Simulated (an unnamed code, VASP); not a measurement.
How long does r²SCAN take for Be3Se4?

The system is a crystal of composition Be3Se4. A run at the r²SCAN level (7 atoms, 10×10×10 k mesh) needed 45 s in the unnamed code, on 1 thread of an Intel Xeon 6975P-C (Granite Rapids).

Starting cell: 7 atoms, space group I-42m, edges of 6.173 Å, angles of 131.8°, 131.8° and 70.5°, 18.29 Å³ per atom. Relaxation of cell and atoms, computed with VASP 6.6.1. Settings: plane waves to 600 eV with PAW (Be, Se); a 5×5×5 k mesh; no spin polarisation; PBE. Result: relaxed volume 19.25 Å³/atom, no gap.

Another cell: 7 atoms, space group I-42m, edges of 6.575 Å, angles of 136.1°, 136.1° and 63.9°, 19.29 Å³ per atom. Single point with forces and stress, run with the unnamed code. Settings: plane waves to 500 eV with PAW; a 10×10×10 k mesh; no spin polarisation. r²SCAN took 45 s on 1 thread of an Intel Xeon 6975P-C (Granite Rapids). Result: no gap, pressure −0.7 GPa, largest force 0.044 eV/Å.

The r²SCAN run was launched with:
    dft run input.yaml --threads 1 --pin off --max-ram 2560MiB --backend cpu --events-out ev --progress --plain --runs-dir out

Times are wall-clock times, each measured once on a host shared with other jobs, which makes it rough. The unnamed code was a development build of December 2026, and later builds may differ in speed. The results hold for the settings shown, and need not be converged.
